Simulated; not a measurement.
# What r²SCAN and CCSD(T) cost for C4H6OS

C4H6OS (SMILES CC1(C=O)CS1) has 12 atoms, and is taken here as neutral and with spin multiplicity 1. A run at the CCSD(T)/def2-SVP level (118 basis functions) finished in 14 s, on 2 threads of an Intel Xeon Platinum 8259CL (Cascade Lake). Every run below took under a minute.

Neighbour distances: C–S 1.82 to 1.86 Å, C–O 1.20 Å, C–C 1.49 to 1.51 Å, C–H 1.09 to 1.12 Å. Single points, computed with an electronic-structure code. Each one ran with 2 threads of an Intel Xeon Platinum 8259CL (Cascade Lake).

| Method | Basis | Energy (hartree) | Correlation energy (hartree) | Wall time | Notes |
| --- | --- | --- | --- | --- | --- |
| MP2 | def2-TZVPP (281 functions) | −628.49701 | −1.06799 | 10 s | 10 frozen orbitals |
| CCSD(T) | def2-SVP (118 functions) | −627.96767 | −0.93885 | 14 s | 10 frozen orbitals |

No cost ratio is given, since the runs differ in settings.

Another geometry was used too. Neighbour distances: C–S 1.79 to 1.83 Å, C–O 1.20 Å, C–C 1.48 to 1.50 Å, C–H 1.08 to 1.11 Å. Single point, computed with an electronic-structure code. Settings: def2-SVP (118 functions); no search from other starts. r²SCAN-D4 took 3.3 s on 2 threads of an Intel Xeon Platinum 8259CL (Cascade Lake). Result: energy −628.97364 hartree.

The CCSD(T)/def2-SVP run was launched with `dft run input.yaml --threads 2 --pin off --max-ram 4350MiB --events-out events.jsonl --progress --plain --runs-dir runs`.

Times are wall-clock times, each measured once on a host shared with other jobs, which makes it rough. The program was a development build of December 2026, and later builds may differ in speed. Unless noted, its times include a search for a lower state from other starts. Results belong to these settings; their convergence is not shown here.
